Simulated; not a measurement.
# The cost of calculations on AlSiHSO

AlSiHSO (SMILES [Al][O][SiH]=S) has 5 atoms, and is taken here as neutral and with spin multiplicity 1. A run at the CCSD(T)/def2-TZVP level (148 basis functions) needed 25 s, on 1 thread of an Arm Neoverse V1. Every run below took under a minute.

Neighbour distances: Si–S 1.95 Å, Si–O 1.63 Å, Al–O 1.75 Å, Si–H 1.48 Å. Single points, computed with an electronic-structure code. Hardware for each run: 1 thread of an Arm Neoverse V1.

| Method | Basis | Energy (hartree) | Correlation energy (hartree) | HOMO–LUMO gap (eV) | Dipole (D) | Wall time | Notes |
| --- | --- | --- | --- | --- | --- | --- | --- |
| PBE0 | def2-TZVPD (181 functions) | −1005.65641 | – | 5.11 | 3.70 | 9.3 s | also forces |
| CCSD(T) | def2-TZVP (148 functions) | −1004.62492 | −0.61300 | – | – | 25 s | 16 frozen orbitals |

No cost ratio is given, since the runs differ in settings.

Another geometry was used too. Neighbour distances: Si–S 1.98 Å, Si–O 1.62 Å, Al–O 1.69 Å, Si–H 1.45 Å. Single point, run with an electronic-structure code. Settings: def2-SVP (73 functions); no search from other starts. r²SCAN-D4 took 2.3 s on 1 thread of an Arm Neoverse V1. Result: energy −1005.56953 hartree.

The CCSD(T)/def2-TZVP run was launched with `dft run input.yaml --threads 1 --pin off --max-ram 2610MiB --events-out events.jsonl --progress --plain --runs-dir runs`.

Each time is the wall time of a single run on a shared host, where other jobs can slow it. The program was a development build of December 2026, and later builds may differ in speed. Unless noted, its times include a search for a lower state from other starts. The results hold for the settings shown, and need not be converged.
